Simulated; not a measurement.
# How long does CCSD(T) take for GaBH6?

GaBH6 has 8 atoms, and is taken here with a charge of +1 and with spin multiplicity 2. A run at the CCSD(T)/def2-TZVPP level (163 basis functions) took 48 s, on 4 threads of an Arm Neoverse V2, building on an earlier run. Every run below took under a minute.

Neighbour distances: Ga–B 2.19 Å, Ga–H 1.55 to 1.77 Å, B–H 1.19 to 1.29 Å. Single points, run with an electronic-structure code. Settings: unrestricted. Each one ran with 4 threads of an Arm Neoverse V2.
- PBE-D4 (def2-TZVP, 115 functions; no search from other starts; started from an earlier run): 1.0 s; energy −1952.54397 hartree
- r²SCAN-D4 (def2-TZVP, 115 functions; no search from other starts; started from an earlier run): 2.5 s; energy −1952.85560 hartree
- PBE0-D4 (def2-TZVP, 115 functions): 1.8 s; energy −1952.58354 hartree
- CCSD(T) (def2-TZVPP, 163 functions; 10 frozen orbitals; no search from other starts; started from an earlier run): 48 s; energy −1951.39683 hartree, correlation energy −0.41046 hartree

No ratio to PBE-D4/def2-TZVP is drawn for r²SCAN-D4/def2-TZVP, PBE0-D4/def2-TZVP or CCSD(T)/def2-TZVPP, because of different settings or a start from an earlier run. The T1 diagnostic reaches 0.047, so coupled cluster is less dependable here than usual.

The CCSD(T)/def2-TZVPP run was launched with `dft run in.yaml --threads 4 --pin off --events-out ev --progress --plain --max-ram 3916MiB`.

Times are wall-clock times, each measured once on a shared host, where other jobs can slow it. The program was a development build of December 2026, and later builds may differ in speed. Unless noted, its times include a search for a lower state from other starts. The results hold for the settings shown, and need not be converged.
